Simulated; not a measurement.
# Timings for CaHOCl: PBE, HSE06 and more

The system is a crystal of composition CaHOCl. A run at the HSE06 level (8 atoms, 6×6×2 k mesh) took 87 s, on 4 threads of an Intel Xeon Platinum 8375C (Ice Lake).

Cell: 8 atoms, space group P6_3mc, edges of 3.864, 3.864 and 9.818 Å, angles of 90°, 90° and 120°, 15.87 Å³ per atom. Single points with forces and stress, computed with an electronic-structure code. Settings: no spin polarisation.
- PBE (plane waves to 420 eV with PAW; 12×12×4 mesh; also bands on a path and fields on a grid): 11 s on 4 threads of an Intel Xeon Platinum 8375C (Ice Lake); gap 5.45 eV, pressure 1.7 GPa, largest force 0.435 eV/Å
- r²SCAN (plane waves to 500 eV with PAW; 6×6×2 mesh): 6.3 s on 2 threads of an Arm Neoverse V2; gap 6.12 eV, pressure 0.0 GPa, largest force 0.000 eV/Å
- HSE06 (plane waves to 420 eV with PAW; 6×6×2 mesh; also bands on a path and fields on a grid): 87 s on 4 threads of an Intel Xeon Platinum 8375C (Ice Lake); gap 6.89 eV, pressure 0.5 GPa, largest force 0.147 eV/Å
- PBE0 (plane waves to 420 eV with PAW; 6×6×2 mesh; also bands on a path): 90 s on 4 threads of an Intel Xeon Platinum 8375C (Ice Lake); gap 7.62 eV, pressure 0.4 GPa, largest force 0.143 eV/Å

No ratio to PBE is drawn for r²SCAN, HSE06 or PBE0, since the runs differ in hardware or settings.

Starting cell: 8 atoms, space group P6_3mc, edges of 3.884, 3.884 and 10.063 Å, angles of 90°, 90° and 120°, 16.43 Å³ per atom. Relaxation of cell and atoms, computed with an electronic-structure code. Further output: fields on a grid. Settings: plane waves to 500 eV with PAW; a 12×12×2 k mesh; no spin polarisation. r²SCAN took 56 s on 4 threads of an Intel Xeon Platinum 8375C (Ice Lake). Result: relaxed volume 15.87 Å³/atom, gap 6.12 eV.

The HSE06 run was launched with `dft run input.yaml --threads 4 --pin off --max-ram 5529MiB --backend cpu --events-out ev --progress --plain --runs-dir out`.

Each time is the wall time of a single run on a host shared with other jobs, which makes it rough. The times of the program are those of a development build of December 2026. Gaps are read on the k mesh, which can miss the band edges. The results hold for the settings shown, and need not be converged.
